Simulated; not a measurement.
# YAl3O6 at 2 levels of theory: results, times and hardware

The system is a crystal of composition YAl3O6. A run at the r²SCAN level (20 atoms, 4×4×5 k mesh) took 42 s, on 1 thread of an Intel Xeon 6975P-C (Granite Rapids). Every run below took under a minute.

Cell: 20 atoms, space group C2/c, edges of 7.273, 7.273 and 5.888 Å, angles of 112.6°, 112.6° and 79.3°, 13.26 Å³ per atom. Single points with forces, stress, populations and field gradients, computed with an electronic-structure code. Settings: a 4×4×5 k mesh; no spin polarisation. Hardware for each run: 1 thread of an Intel Xeon 6975P-C (Granite Rapids).

| Method | Basis | Gap (eV) | Pressure (GPa) | Largest force (eV/Å) | Wall time | Notes |
| --- | --- | --- | --- | --- | --- | --- |
| PBE | PAW, 420 eV | 4.14 | 0.0 | 0.128 | 25 s | also fields on a grid |
| r²SCAN | PAW, 500 eV | 4.72 | −4.0 | 0.195 | 42 s |  |

No cost ratio is given, since the runs differ in settings.

The r²SCAN run was launched with `dft run input.yaml --threads 1 --pin off --max-ram 2560MiB --backend cpu --events-out ev --progress --plain --runs-dir out`.

Times are wall-clock times, each measured once on a host shared with other jobs, which makes it rough. The times of the program are those of a development build of December 2026. Gaps are read on the k mesh, which can miss the band edges. Results belong to these settings; their convergence is not shown here.
